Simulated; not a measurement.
# The cost of calculations on TiRu7Si8

The system is a crystal of composition TiRu7Si8. A relaxation of cell and atoms at the r²SCAN level (16 atoms, 6×6×6 k mesh) needed 5.4 min, on 2 threads of a virtual AMD Turin (Zen 5). Every run below took under ten minutes.

Starting cell: 16 atoms, space group Cmmm, edges of 5.786, 5.786 and 6.052 Å, angles of 90°, 90° and 91°, 12.66 Å³ per atom. Relaxation of cell and atoms, run with an electronic-structure code. Settings: plane waves to 500 eV with PAW; a 6×6×6 k mesh; no spin polarisation. r²SCAN took 5.4 min on 2 threads of a virtual AMD Turin (Zen 5). Result: relaxed volume 12.60 Å³/atom, no gap.

Starting cell: 16 atoms, space group Cmmm, edges of 5.830, 5.830 and 6.096 Å, angles of 90°, 90° and 91°, 12.95 Å³ per atom. Relaxation of cell and atoms, computed with an electronic-structure code. Further output: fields on a grid. Settings: plane waves to 420 eV with PAW; a 6×6×6 k mesh; no spin polarisation. PBE took 4.9 min on 2 threads of an Intel Xeon at 2.7 GHz. Result: relaxed volume 12.90 Å³/atom, no gap.

The r²SCAN run was launched with `dft run input.yaml --threads 2 --pin off --max-ram 5120MiB --backend cpu --events-out ev --progress --plain --runs-dir out`.

Times are wall-clock times, each measured once on a host shared with other jobs, which makes it rough. The times of the program are those of a development build of December 2026. Results belong to these settings; their convergence is not shown here.
